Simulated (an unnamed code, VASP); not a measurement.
# What HSE06 cost for Al63GeN64

The system is a supercell of composition Al63GeN64 with a charge of +1 per cell. A relaxation of the atoms at the HSE06 level (128 atoms, 1×1×1 k mesh) finished in 4.2 min in the unnamed code, on 16 threads of an Arm Neoverse V1.

Starting cell: 128 atoms, edges of 12.448, 12.448 and 9.960 Å, angles of 90°, 90° and 120°, 10.44 Å³ per atom. Relaxation of the atoms, computed with the unnamed code. Settings: plane waves to 420 eV with PAW; a 1×1×1 k mesh; no spin polarisation. HSE06 took 4.2 min on 16 threads of an Arm Neoverse V1. Result: gap 5.44 eV.

The cell is the same as at the start above. Single point with forces, stress and fields on a grid, run with VASP 6.6.1. Settings: plane waves to 520 eV with PAW (Al, Ge_d, N); a 1×1×1 k mesh; no spin polarisation; PBE. Result: largest force 0.025 eV/Å.

The HSE06 run was launched with `dft run input.yaml --threads 16 --pin off --max-ram 57344MiB --backend cpu --events-out ev --progress --plain --runs-dir out`.

Each time is the wall time of a single run on a host shared with other jobs, which makes it rough. The unnamed code was a development build of December 2026, and later builds may differ in speed. Gaps lie between the cell's highest filled and lowest empty level on the k mesh. Results belong to these settings; their convergence is not shown here.
